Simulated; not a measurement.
# Zr3 at 7 levels of theory: results, times and hardware

Zr3 has 3 atoms, and is taken here with a charge of −1 and with spin multiplicity 2. A run at the RPA@PBE/def2-TZVPD level (120 basis functions) needed 4.1 s, on 4 threads of an Arm Neoverse V1, building on an earlier run.

Neighbour distances: Zr–Zr 2.62 to 2.68 Å. Single points, computed with an electronic-structure code. Settings: def2-TZVPD (120 functions); unrestricted; core potential; started from an earlier run. Hardware for each run: 4 threads of an Arm Neoverse V1.

| Method | Energy (hartree) | Correlation energy (hartree) | Wall time | Notes |
| --- | --- | --- | --- | --- |
| PBE-D4 | −141.02261 | – | 2.3 min |  |
| r²SCAN-D4 | −141.01257 | – | 30 s | no search from other starts; also forces |
| BHLYP-D4 | −140.62236 | – | 16 s | no search from other starts |
| LC-ωPBE | −140.87784 | – | 14 s | no search from other starts |
| r²SCAN0-D4 | −140.87936 | – | 26 s | no search from other starts |
| B2PLYP | −140.63510 | – | 17 s | no frozen orbitals; no search from other starts |
| RPA@PBE | −140.62412 | −1.45843 | 4.1 s | no frozen orbitals; no search from other starts |

No ratio to PBE-D4 is drawn for the higher levels, since the runs differ in settings. The highest filled level lies above zero in at least one run, where the extra charge is then held only by the finite basis. ⟨S²⟩ of the unrestricted determinant reaches 3.64, against 0.75 for a pure spin state.

The RPA@PBE run was launched with `dft run in.yaml --threads 4 --pin off --events-out ev --progress --plain --max-ram 3916MiB`.

Each time is the wall time of a single run on a host shared with other jobs, which makes it rough. The program was a development build of December 2026, and later builds may differ in speed. Unless noted, its times include a search for a lower state from other starts. Results belong to these settings; their convergence is not shown here.
